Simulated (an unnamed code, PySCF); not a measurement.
# How long does ωB97X take for CH3OSi?

CH3OSi has 6 atoms, and is taken here with a charge of +1 and with spin multiplicity 3, which need not be its ground state. A run at the ωB97X-D3(BJ)/def2-TZVP level (117 basis functions) needed 8.5 s in PySCF, on 1 thread of an Intel Xeon at 2.7 GHz.

Neighbour distances: Si–O 1.69 Å, C–O 1.36 Å, C–H 1.10 to 1.12 Å. Single point, computed with PySCF 2.14.0 (with in-house routines). Settings: def2-TZVP (117 functions); unrestricted; density fitting. ωB97X-D3(BJ) took 8.5 s on 1 thread of an Intel Xeon at 2.7 GHz. Result: energy −404.28188 hartree.

Another geometry was used too. Neighbour distances: Si–O 1.53 Å, C–O 1.41 Å, C–H 1.09 Å. Single point, run with the unnamed code. Settings: def2-SVP (61 functions); unrestricted; no search from other starts. r²SCAN-D4 result: energy −403.90480 hartree.

The r²SCAN-D4/def2-SVP run was launched with `dft run input.yaml --threads 1 --pin off --max-ram 2610MiB --events-out events.jsonl --progress --plain --runs-dir runs`.

Times are wall-clock times, each measured once on a host shared with other jobs, which makes it rough. The unnamed code was a development build of December 2026. The results hold for the settings shown, and need not be converged.
